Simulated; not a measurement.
# What r²SCAN and PBE0 cost for CH3F3OSi

CH3F3OSi (SMILES CO[Si](F)(F)F) has 9 atoms, and is taken here as neutral and with spin multiplicity 3, which need not be its ground state. A run at the PBE0/def2-SVPD level (160 basis functions) finished in 7.5 s, on 2 threads of an Intel Xeon 6975P-C (Granite Rapids).

Neighbour distances: Si–F 1.59 to 1.60 Å, Si–O 1.62 Å, C–O 1.42 Å, C–H 1.10 Å. Single point, run with an electronic-structure code. Settings: def2-SVPD (160 functions); unrestricted. PBE0 took 7.5 s on 2 threads of an Intel Xeon 6975P-C (Granite Rapids). Result: energy −703.17649 hartree.

Another geometry was used too. Neighbour distances: Si–F 1.57 to 1.58 Å, Si–O 1.58 Å, C–O 1.41 Å, C–H 1.09 Å. Single point, computed with an electronic-structure code. Settings: def2-SVP (103 functions); unrestricted; no search from other starts. r²SCAN-D4 took 1.9 s on 2 threads of an Intel Xeon 6975P-C (Granite Rapids). Result: energy −703.44380 hartree.

The PBE0/def2-SVPD run was launched with `dft run input.yaml --threads 2 --pin off --max-ram 4350MiB --events-out events.jsonl --progress --plain --runs-dir runs`.

Each time is the wall time of a single run on a shared host, where other jobs can slow it. The program was a development build of December 2026, and later builds may differ in speed. Unless noted, its times include a search for a lower state from other starts. Results belong to these settings; their convergence is not shown here.
